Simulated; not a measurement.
# Ga4SnCl3 at 2 levels of theory: results, times and hardware

The system is a crystal of composition Ga4SnCl3. A run at the r²SCAN level (8 atoms, 8×8×8 k mesh) needed 44 s, on 1 thread of an Intel Xeon 6975P-C (Granite Rapids). Every run below took under five minutes.

Starting cell: 8 atoms, space group I4/mmm, edges of 8.700 Å, angles of 143.6°, 143.6° and 52.4°, 28.79 Å³ per atom. Relaxation of cell and atoms, computed with an electronic-structure code. Settings: plane waves to 420 eV with PAW; an 8×8×8 k mesh; no spin polarisation. PBE took 89 s on 1 thread of an Intel Xeon 6975P-C (Granite Rapids). Result: relaxed volume 29.15 Å³/atom, no gap.

Another cell: 8 atoms, space group I4/mmm, edges of 8.732 Å, angles of 143.6°, 143.6° and 52.4°, 29.15 Å³ per atom. Single point with forces and stress, computed with an electronic-structure code. Settings: plane waves to 500 eV with PAW; an 8×8×8 k mesh; no spin polarisation. r²SCAN took 44 s on 1 thread of an Intel Xeon 6975P-C (Granite Rapids). Result: no gap, pressure −1.2 GPa, largest force 0.009 eV/Å.

The r²SCAN run was launched with `dft run input.yaml --threads 1 --pin off --max-ram 2560MiB --backend cpu --events-out ev --progress --plain --runs-dir out`.

Times are wall-clock times, each measured once on a host shared with other jobs, which makes it rough. The times of the program are those of a development build of December 2026. Results belong to these settings; their convergence is not shown here.
